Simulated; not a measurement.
# How long does CCSD(T) take for CHAlSi?

CHAlSi (SMILES [C]1#[Si][AlH]1) has 4 atoms, and is taken here as neutral and with spin multiplicity 1. A run at the CCSD(T)/def2-TZVPP level (129 basis functions) needed 4.6 s, on 2 threads of an Arm Neoverse V1.

Neighbour distances: Al–Si 2.78 Å, Si–C 1.69 Å, Al–C 1.78 Å, Al–H 1.57 Å. Single points, run with an electronic-structure code. Settings: def2-TZVPP (129 functions). Each run used 2 threads of an Arm Neoverse V1.
- PBE-D4: 1.1 s; energy −570.21037 hartree
- r²SCAN-D4: 3.1 s; energy −570.45891 hartree
- B3LYP-D4: 2.2 s; energy −570.58596 hartree
- PBE0-D4: 2.1 s; energy −570.25251 hartree, HOMO–LUMO gap 4.91 eV
- ωB97M-V: 7.5 s; energy −570.49300 hartree
- CCSD(T) (11 frozen orbitals): 4.6 s; energy −569.57053 hartree, correlation energy −0.36743 hartree

On like hardware and at like settings, r²SCAN-D4 took about 2.7 times as long as PBE-D4, ωB97M-V about 6.5 times and CCSD(T) about 4.0 times.

The CCSD(T) run was launched with `dft run in.yaml --threads 2 --pin off --events-out ev --progress --plain --max-ram 4352MiB`.

Each time is the wall time of a single run on a host shared with other jobs, which makes it rough. The times of the program are those of a development build of December 2026. Unless noted, its times include a search for a lower state from other starts. The results hold for the settings shown, and need not be converged.
